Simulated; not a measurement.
# C6H18PdS2 at 7 levels of theory: results, times and hardware

C6H18PdS2 has 27 atoms, and is taken here as neutral and with spin multiplicity 3, which need not be its ground state. A run at the MP2/def2-SVP level (241 basis functions) finished in 27 s, on 4 threads of an Arm Neoverse V1, building on an earlier run. Every run below took under five minutes.

Neighbour distances: Pd–S 2.44 to 2.52 Å, Pd–C 2.10 to 2.19 Å, C–S 1.82 Å, C–H 1.11 Å. Single points, computed with an electronic-structure code. Settings: unrestricted; no search from other starts; started from an earlier run. Each run used 4 threads of an Arm Neoverse V1.

| Method | Basis | Energy (hartree) | Correlation energy (hartree) | Wall time | Notes |
| --- | --- | --- | --- | --- | --- |
| LDA | def2-TZVP (408 functions) | −1158.57037 | – | 11 s | core potential |
| PBE-D4 | def2-TZVP (408 functions) | −1163.18607 | – | 20 s | core potential |
| r²SCAN-D4 | def2-TZVP (408 functions) | −1163.67667 | – | 44 s | core potential |
| HF | STO-3G (93 functions) | −5910.61756 | – | 8.5 s |  |
| CAM-B3LYP-D4 | def2-TZVP (408 functions) | −1163.66439 | – | 87 s | core potential |
| PBE0-D4 | def2-TZVP (408 functions) | −1163.24948 | – | 73 s | core potential |
| MP2 | def2-SVP (241 functions) | −1160.78957 | −1.57014 | 27 s | 16 frozen orbitals; core potential |

No ratio to PBE-D4/def2-TZVP is drawn for the higher levels, because of different settings or a start from an earlier run.

The MP2/def2-SVP run was launched with `dft run in.yaml --threads 4 --pin off --events-out ev --progress --plain --max-ram 9574MiB`.

Times are wall-clock times, each measured once on a host shared with other jobs, which makes it rough. The times of the program are those of a development build of December 2026. The results hold for the settings shown, and need not be converged.
